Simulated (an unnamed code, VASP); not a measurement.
What PBE and HSE06 cost for PtSe2

The system is a crystal of composition PtSe2. A run at the HSE06 level (6 atoms, 6×6×2 k mesh) took 92 s in the unnamed code, on 4 threads of an Arm Neoverse N1.

Cell: 6 atoms, space group P6_3/mmc, edges of 3.597, 3.597 and 11.255 Å, angles of 90°, 90° and 120°, 21.01 Å³ per atom. Single points with forces and stress, run with the unnamed code. Settings: no spin polarisation.

Method  Basis        k mesh   Gap (eV)  Pressure (GPa)  Largest force (eV/Å)  Wall time  Hardware                          Notes
PBE     PAW, 420 eV  12×12×2  none      3.4             0.226                 8.8 s      2 threads, AMD EPYC 7R13 (Zen 3)  also bands on a path
r²SCAN  PAW, 500 eV  12×12×2  none      1.4             0.025                 14 s       2 threads, AMD EPYC 7R13 (Zen 3)  also bands on a path and fields on a grid
HSE06   PAW, 420 eV  6×6×2    none      −0.2            0.445                 92 s       4 threads, Arm Neoverse N1

No ratio to PBE is drawn for r²SCAN or HSE06, since the runs differ in hardware or settings.

Starting cell: 6 atoms, space group P6_3/mmc, edges of 3.581, 3.581 and 10.995 Å, angles of 90°, 90° and 120°, 20.36 Å³ per atom. Relaxation of cell and atoms, run with VASP 6.6.1. Settings: plane waves to 600 eV with PAW (Pt, Se); a 12×12×2 k mesh; no spin polarisation; r²SCAN+rVV10. Result: relaxed volume 21.11 Å³/atom, no gap.

r²SCAN+rVV10 includes a first step with PBE.

The HSE06 run was launched with:
    dft run input.yaml --threads 4 --pin off --max-ram 4608MiB --backend cpu --events-out ev --progress --plain --runs-dir out

Times are wall-clock times, each measured once on a shared host, where other jobs can slow it. The times of the unnamed code are those of a development build of December 2026. The results hold for the settings shown, and need not be converged.
